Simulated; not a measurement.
# The cost of calculations on C5H9BS

C5H9BS (SMILES CC#CBSCC) has 16 atoms, and is taken here as neutral and with spin multiplicity 1. A run at the CCSD(T)/def2-SVP level (147 basis functions) needed 26 s, on 4 threads of an Arm Neoverse V2.

Neighbour distances include: C–S 1.84 Å, B–S 1.78 Å, C–C 1.23 to 1.52 Å, B–C 1.51 Å. Single points, run with an electronic-structure code. Each one ran with 4 threads of an Arm Neoverse V2.
- MP2 (def2-TZVPP, 354 functions; 11 frozen orbitals): 8.1 s; energy −617.97125 hartree, correlation energy −1.10089 hartree
- CCSD(T) (def2-SVP, 147 functions; 11 frozen orbitals): 26 s; energy −617.49667 hartree, correlation energy −1.00319 hartree

No cost ratio is given, since the runs differ in settings.

Another geometry was used too. Neighbour distances include: C–S 1.84 Å, B–S 1.77 Å, C–C 1.21 to 1.52 Å, B–C 1.50 Å. Single point, run with an electronic-structure code. Settings: def2-SVP (147 functions); no search from other starts. r²SCAN-D4 took 1.6 s on 4 threads of an Arm Neoverse V2. Result: energy −618.51584 hartree.

The CCSD(T)/def2-SVP run was launched with `dft run input.yaml --threads 4 --pin off --max-ram 7830MiB --events-out events.jsonl --progress --plain --runs-dir runs`.

Each time is the wall time of a single run on a shared host, where other jobs can slow it. The times of the program are those of a development build of December 2026. Unless noted, its times include a search for a lower state from other starts. The results hold for the settings shown, and need not be converged.
